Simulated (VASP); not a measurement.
# GaSb: convergence, elastic tensor

GaSb, F-43m (no. 216), 2 atoms in the cell. PBE, elastic tensor by finite differences; PAW potentials Sb, Ga_d (PBE set). VASP 6.6.1.

Wanted: bulk modulus within 1.5 %; shear modulus within 3 %; lowest eigenvalue of the elastic tensor within 5 %.

Geometry: relaxed with this functional.

POSCAR:
```
GaSb
1.0
    0.0000000000      3.1085691529      3.1085691529
    3.1085691529      0.0000000000      3.1085691529
    3.1085691529      3.1085691529      0.0000000000
Sb Ga
1 1
Direct
    0.7500000000      0.7500000000      0.7500000000
    0.0000000000      0.0000000000      0.0000000000
```

The series start from Plane-wave cutoff (eV): 430; k mesh: 6x6x6; SCF threshold (eV): 1e-7; Displacements: NFREE 2, POTIM 0.015. Each series keeps the choices made before it, and each single choice may use up half of a tolerance.

On the elastic constants: by a convention, VASP's IBRION = 6 tables leave the cell's pressure out of the nine constants of the upper-left block (C11, C12, …, C33), while the moduli follow from the slopes of stress against strain, which include it. A cell that was relaxed at other settings is under some stress, which a low cutoff or a coarse mesh can make large. So each run's own pressure, from the first "in kB" line of its OUTCAR, was added to those nine before the moduli below were worked out. For the runs in the tables it lies between −1.1 and 0.35 GPa (negative under tension).

## Plane-wave cutoff (eV)

| Plane-wave cutoff (eV) | Bulk modulus (GPa) | Shear modulus (GPa) | Lowest eigenvalue of the elastic tensor (GPa) | Time (s) |
|---|---|---|---|---|
| 280 | 50.04 | 26.87 | 31.08 | 88 |
| 340 | 44.19 | 22.94 | 27.42 | 136 |
| 430 | 45.48 | 23.79 | 28.28 | 206 |
| 510 | 45.04 | 23.44 | 27.9 | 158 |
| 630 (reference) | 44.88 | 23.31 | 27.71 | 239 |

Chosen: 510, the loosest value from which every tighter one stays within half of the tolerance.

## k mesh

| k mesh | Bulk modulus (GPa) | Shear modulus (GPa) | Lowest eigenvalue of the elastic tensor (GPa) | Time (s) |
|---|---|---|---|---|
| 6x6x6 | 45.04 | 23.44 | 27.9 | 158 |
| 8x8x8 | 44.7 | 27.05 | 33.37 | 318 |
| 10x10x10 (reference) | 44.59 | 28.18 | 35.08 | 467 |

Chosen: 10x10x10; the next looser run is off by more than half of the tolerance, so convergence isn't shown beyond this value.

## SCF threshold (eV)

| SCF threshold (eV) | Bulk modulus (GPa) | Shear modulus (GPa) | Lowest eigenvalue of the elastic tensor (GPa) |
|---|---|---|---|
| 0.001 | 87.15 | 33.3 | 40.8 |
| 0.0001 | 52.21 | 30.54 | 38.83 |
| 1e-5 | 42.13 | 29.51 | 36.73 |
| 1e-7 (reference) | 44.59 | 28.18 | 35.08 |

Chosen: 1e-7; the next looser run is off by more than half of the tolerance, so convergence isn't shown beyond this value.

## Displacements

| Displacements | Bulk modulus (GPa) | Shear modulus (GPa) | Lowest eigenvalue of the elastic tensor (GPa) |
|---|---|---|---|
| NFREE 2, POTIM 0.015 | 44.59 | 28.18 | 35.08 |
| NFREE 4 | 44.64 | 28.02 | 34.8 |
| NFREE 1 | 43.39 | 28.68 | 35.23 |
| POTIM 0.005 | crashed | crashed | crashed |
| POTIM 0.03 | 44.69 | 28.75 | 35.99 |

Chosen: NFREE 2, POTIM 0.015.

VASP's message at the runs that stop: IBZKPT: not all point group operations associated with the symmetry operators of the crystalline lattice are members of the point group of the reciprocal lattice.

## All choices together

| Input | Bulk modulus (GPa) | Shear modulus (GPa) | Lowest eigenvalue of the elastic tensor (GPa) |
|---|---|---|---|
| program defaults, k mesh 4x4x4 (naive) | 53.34 | 24.55 | 27.8 |
| chosen settings | 44.59 | 28.18 | 35.08 |
| reference settings throughout | 44.42 | 28.07 | 34.92 |

The chosen settings stay within the tolerance of the reference run, but the reference itself isn't shown to be converged in: k mesh, SCF threshold (eV).

## The input

INCAR:
```
ALGO     = Normal         # electronic algorithm
EDIFF    = 1E-7           # SCF threshold, eV
ENCUT    = 510            # plane-wave cutoff, eV
GGA      = PE             # functional
IBRION   = 6              # ionic algorithm
ISIF     = 3              # what is computed and relaxed
ISMEAR   = 0              # smearing method
KPAR     = 2            
LASPH    = T              # aspherical terms in the spheres
LCHARG   = F              # write CHGCAR
LREAL    = F              # projectors in reciprocal space
LWAVE    = F              # write WAVECAR
NELM     = 120            # most SCF steps
NFREE    = 2            
NSW      = 1              # ionic steps
POTIM    = 0.015          # step
PREC     = Accurate       # precision mode
SIGMA    = 0.02           # smearing width, eV
```

KPOINTS:
```
Automatic mesh
0
Gamma
  10 10 10
  0 0 0
```

Commands:
```
cat potpaw_PBE.64/Sb/POTCAR potpaw_PBE.64/Ga_d/POTCAR > POTCAR
mpirun -np 2 vasp_std > vasp.out
```

Limits: this mesh shows next to no band gap under this functional, though the smearing is one for insulators; the cell was relaxed beforehand at a higher cutoff and on a dense mesh; whether these settings would do for relaxing it wasn't tried.

The chosen input took VASP 6.6.1 467 s on 2 cores (Intel Xeon Platinum 8259CL @ 2.50GHz (Skylake/Cascade Lake)), a shared host.

## An input that fails: cutoff far too low

It runs to its end, but against the unchanged starting input it is off by 524 % in the bulk modulus, 567 % in the shear modulus, 472 % in the lowest eigenvalue of the elastic tensor.

Changes against the starting input:
```
- ENCUT = 430
+ ENCUT = 170
```
